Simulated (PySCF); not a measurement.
The cost of calculations on C3H4NO

C3H4NO (SMILES COC=C=[N-]) has 9 atoms, and is taken here with a charge of −1 and with spin multiplicity 1. A run at the B3LYP-D3(BJ)/ma-def2-TZVP level (199 basis functions) finished in 7.6 s in PySCF, on 1 thread of an Arm Neoverse V1. Every run below took under ten seconds.

Neighbour distances: C–O 1.39 to 1.42 Å, C–N 1.19 Å, C–C 1.39 Å, C–H 1.10 to 1.11 Å. Single points, run with PySCF 2.14.0 (with in-house routines). Settings: ma-def2-TZVP (199 functions); density fitting. Hardware for each run: 1 thread of an Arm Neoverse V1.

Method        Energy (hartree)  HOMO–LUMO gap (eV)  Wall time
B3LYP-D3(BJ)  −246.77126        2.44                7.6 s
ωB97X-D3(BJ)  −246.83210        6.00                8.3 s

The highest filled level lies above zero in at least one run, where the extra charge is then held only by the finite basis.

Times are wall-clock times, each measured once on a host shared with other jobs, which makes it rough. The results hold for the settings shown, and need not be converged.
